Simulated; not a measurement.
# What HF and r²SCAN cost for GaAlSbNH4

GaAlSbNH4 has 8 atoms, and is taken here as neutral and with spin multiplicity 1. A run at the r²SCAN-D4/def2-SVP level (110 basis functions) finished in 3.6 s, on 2 threads of an Arm Neoverse V2. Every run below took under ten seconds.

Neighbour distances include: Ga–Sb 3.17 Å, Al–Sb 2.62 Å, Ga–N 2.33 Å, Al–N 1.90 Å. Single points, computed with an electronic-structure code. Each run used 2 threads of an Arm Neoverse V2.

| Method | Basis | Energy (hartree) | HOMO–LUMO gap (eV) | Wall time | Notes |
| --- | --- | --- | --- | --- | --- |
| r²SCAN-D4 | def2-SVP (110 functions) | −2464.36691 | 0.36 | 3.6 s | no search from other starts; core potential |
| HF | STO-3G (63 functions) | −8447.26865 | – | 6.9 s |  |

No cost ratio is given, since the runs differ in settings.

The r²SCAN-D4/def2-SVP run was launched with `dft run input.yaml --threads 2 --pin off --max-ram 4350MiB --events-out events.jsonl --progress --plain --runs-dir runs`.

Each time is the wall time of a single run on a shared host, where other jobs can slow it. The times of the program are those of a development build of December 2026. Unless noted, its times include a search for a lower state from other starts. Results belong to these settings; their convergence is not shown here.
